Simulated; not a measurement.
# Cu2Sn3 at 8 levels of theory: results, times and hardware

Cu2Sn3 has 5 atoms, and is taken here with a charge of +1 and with spin multiplicity 2. A run at the CCSD(T)/def2-SVP level (140 basis functions) took 3.5 min, on 4 threads of an Arm Neoverse V2, building on an earlier run. Every run below took under five minutes.

Neighbour distances: Sn–Sn 3.02 to 3.35 Å, Cu–Sn 2.60 to 2.87 Å, Cu–Cu 2.58 Å. Single points, computed with an electronic-structure code. Settings: unrestricted; no search from other starts; core potential; started from an earlier run. Each run used 4 threads of an Arm Neoverse V2.

| Method | Basis | Energy (hartree) | Correlation energy (hartree) | Wall time | Notes |
| --- | --- | --- | --- | --- | --- |
| PBE-D4 | def2-TZVP (240 functions) | −3923.41155 | – | 11 s | also forces |
| revPBE-D4 | def2-TZVP (240 functions) | −3923.84516 | – | 10 s |  |
| r²SCAN-D4 | def2-TZVP (240 functions) | −3924.08647 | – | 23 s |  |
| HF | def2-TZVP (240 functions) | −3917.78525 | – | 27 s |  |
| PBE0-D4 | def2-TZVP (240 functions) | −3923.39739 | – | 20 s |  |
| B2PLYP | def2-TZVP (240 functions) | −3922.63534 | – | 38 s | 30 frozen orbitals |
| MP2 | def2-TZVP (240 functions) | −3919.57997 | −1.79472 | 32 s | 30 frozen orbitals |
| CCSD(T) | def2-SVP (140 functions) | −3918.23830 | −0.92542 | 3.5 min | 30 frozen orbitals |

No ratio to PBE-D4/def2-TZVP is drawn for the higher levels, since the runs differ in settings. ⟨S²⟩ of the unrestricted determinant reaches 1.51, against 0.75 for a pure spin state. The T1 diagnostic reaches 0.058, so coupled cluster is less dependable here than usual.

The CCSD(T)/def2-SVP run was launched with `dft run in.yaml --threads 4 --pin off --events-out ev --progress --plain --max-ram 4787MiB`.

Each time is the wall time of a single run on a host shared with other jobs, which makes it rough. The program was a development build of December 2026, and later builds may differ in speed. The results hold for the settings shown, and need not be converged.
